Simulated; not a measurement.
# How long does HSE06 take for In3AlSb4?

The system is a crystal of composition In3AlSb4. A run at the HSE06 level (8 atoms, 4×4×2 k mesh) took 3.3 min, on 4 threads of an Intel Xeon 6975P-C (Granite Rapids). Every run below took under five minutes.

Cell: 8 atoms, space group Cm, edges of 7.906 Å, angles of 99.6°, 99.6° and 33.6°, 33.65 Å³ per atom. Single points with forces, stress and bands on a path, computed with an electronic-structure code. Settings: no spin polarisation. Hardware for each run: 4 threads of an Intel Xeon 6975P-C (Granite Rapids).

| Method | Basis | k mesh | Gap (eV) | Pressure (GPa) | Largest force (eV/Å) | Wall time |
| --- | --- | --- | --- | --- | --- | --- |
| PBE | PAW, 420 eV | 6×6×4 | 0.01 | 1.4 | 0.054 | 16 s |
| r²SCAN | PAW, 500 eV | 6×6×4 | 0.46 | 0.0 | 0.001 | 20 s |
| HSE06 | PAW, 420 eV | 4×4×2 | 0.70 | −0.2 | 0.029 | 3.3 min |

No ratio to PBE is drawn for r²SCAN or HSE06, since the runs differ in settings.

Starting cell: 8 atoms, space group Cm, edges of 4.611, 7.987 and 7.987 Å, angles of 99.6°, 90° and 106.8°, 34.66 Å³ per atom. Relaxations of cell and atoms, run with an electronic-structure code. Settings: a 4×4×4 k mesh; no spin polarisation. Each one ran with 4 threads of an Intel Xeon at 2.7 GHz.

| Method | Basis | Relaxed volume (Å³/atom) | Gap (eV) | Wall time |
| --- | --- | --- | --- | --- |
| PBEsol | PAW, 420 eV | 33.19 | none | 54 s |
| r²SCAN | PAW, 500 eV | 33.67 | 0.46 | 1.7 min |

No cost ratio is given, since the runs differ in settings.

The HSE06 run was launched with `dft run input.yaml --threads 4 --pin off --max-ram 6451MiB --backend cpu --events-out ev --progress --plain --runs-dir out`.

Each time is the wall time of a single run on a shared host, where other jobs can slow it. The times of the program are those of a development build of December 2026. Gaps are read on the k mesh, which can miss the band edges. Results belong to these settings; their convergence is not shown here.
